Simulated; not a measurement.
# The cost of calculations on Si2NH4Br

Si2NH4Br (SMILES [SiH]N[SiH2]Br) has 8 atoms, and is taken here as neutral and with spin multiplicity 1. A run at the CCSD(T)/def2-SVP level (102 basis functions) needed 20 s, on 2 threads of an Intel Xeon at 2.5 GHz (Skylake/Cascade Lake). Every run below took under a minute.

Neighbour distances: Si–Br 2.23 Å, Si–N 1.74 to 1.75 Å, Si–H 1.48 to 1.54 Å, N–H 1.02 Å. Single points, run with an electronic-structure code. Each run used 2 threads of an Intel Xeon at 2.5 GHz (Skylake/Cascade Lake).

| Method | Basis | Energy (hartree) | Correlation energy (hartree) | HOMO–LUMO gap (eV) | Dipole (D) | Wall time | Notes |
| --- | --- | --- | --- | --- | --- | --- | --- |
| PBE0 | def2-TZVPD (216 functions) | −3209.78508 | – | 4.62 | 1.54 | 20 s | also forces |
| MP2 | def2-TZVPP (219 functions) | −3207.87632 | −0.70884 | – | – | 21 s | 20 frozen orbitals |
| CCSD(T) | def2-SVP (102 functions) | −3207.21022 | −0.63433 | – | – | 20 s | 20 frozen orbitals |

No ratio to PBE0/def2-TZVPD is drawn for MP2/def2-TZVPP or CCSD(T)/def2-SVP, since the runs differ in settings.

Another geometry was used too. Neighbour distances: Si–Br 2.23 Å, Si–N 1.72 to 1.74 Å, Si–H 1.45 to 1.49 Å, N–H 1.01 Å. Single point, run with an electronic-structure code. Settings: def2-SVP (102 functions); no search from other starts. r²SCAN-D4 took 7.0 s on 2 threads of an Intel Xeon at 2.5 GHz (Skylake/Cascade Lake). Result: energy −3209.70938 hartree.

The CCSD(T)/def2-SVP run was launched with `dft run input.yaml --threads 2 --pin off --max-ram 4350MiB --events-out events.jsonl --progress --plain --runs-dir runs`.

Each time is the wall time of a single run on a host shared with other jobs, which makes it rough. The program was a development build of December 2026, and later builds may differ in speed. Unless noted, its times include a search for a lower state from other starts. Results belong to these settings; their convergence is not shown here.
